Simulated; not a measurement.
# Zn2Te2: results and run times by method

Zn2Te2 has 4 atoms, and is taken here with a charge of +1 and with spin multiplicity 2. A run at the CCSD(T)/def2-SVP level (114 basis functions) took 26 s, on 4 threads of an Arm Neoverse V1, building on an earlier run. Every run below took under a minute.

Neighbour distances: Zn–Te 2.53 Å, Zn–Zn 2.47 Å. Single points, computed with an electronic-structure code. Settings: unrestricted; no search from other starts; core potential; started from an earlier run. Each run used 4 threads of an Arm Neoverse V1.

| Method | Basis | Energy (hartree) | Correlation energy (hartree) | Wall time | Notes |
| --- | --- | --- | --- | --- | --- |
| PBE-D4 | def2-TZVP (196 functions) | −4094.14969 | – | 6.5 s |  |
| r²SCAN-D4 | def2-TZVP (196 functions) | −4094.86816 | – | 15 s |  |
| PBE0-D4 | def2-TZVP (196 functions) | −4094.21389 | – | 12 s |  |
| CCSD(T) | def2-SVP (114 functions) | −4089.77081 | −0.80244 | 26 s | 26 frozen orbitals |

No ratio to PBE-D4/def2-TZVP is drawn for r²SCAN-D4/def2-TZVP, PBE0-D4/def2-TZVP or CCSD(T)/def2-SVP, because of different settings or a start from an earlier run.

The CCSD(T)/def2-SVP run was launched with `dft run in.yaml --threads 4 --pin off --events-out ev --progress --plain --max-ram 3916MiB`.

Each time is the wall time of a single run on a shared host, where other jobs can slow it. The times of the program are those of a development build of December 2026. The results hold for the settings shown, and need not be converged.
